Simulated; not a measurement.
# What PBE and CCSD(T) cost for C2H5OSi

C2H5OSi (SMILES COC=[SiH+]) has 9 atoms, and is taken here with a charge of +1 and with spin multiplicity 1. A run at the CCSD(T)/def2-TZVPP level (205 basis functions) took 81 s, on 2 threads of an Arm Neoverse V2.

Neighbour distances: Si–C 1.90 Å, C–O 1.26 to 1.46 Å, Si–H 1.52 Å, C–H 1.09 to 1.10 Å. Single points, computed with an electronic-structure code. Settings: def2-TZVPP (205 functions). Hardware for each run: 2 threads of an Arm Neoverse V2.

| Method | Energy (hartree) | Correlation energy (hartree) | HOMO–LUMO gap (eV) | Wall time | Notes |
| --- | --- | --- | --- | --- | --- |
| PBE-D4 | −443.29836 | – | – | 2.5 s |  |
| r²SCAN-D4 | −443.50934 | – | – | 5.0 s |  |
| B3LYP-D4 | −443.66250 | – | – | 3.0 s |  |
| PBE0-D4 | −443.32748 | – | 4.43 | 3.4 s |  |
| ωB97M-V | −443.54376 | – | – | 11 s |  |
| CCSD(T) | −442.87515 | −0.71234 | – | 81 s | 8 frozen orbitals |

On like hardware and at like settings, r²SCAN-D4 took about 2.0 times as long as PBE-D4, ωB97M-V about 4.2 times and CCSD(T) about 32 times.

The CCSD(T) run was launched with `dft run in.yaml --threads 2 --pin off --events-out ev --progress --plain --max-ram 4352MiB`.

Times are wall-clock times, each measured once on a host shared with other jobs, which makes it rough. The program was a development build of December 2026, and later builds may differ in speed. Unless noted, its times include a search for a lower state from other starts. Results belong to these settings; their convergence is not shown here.
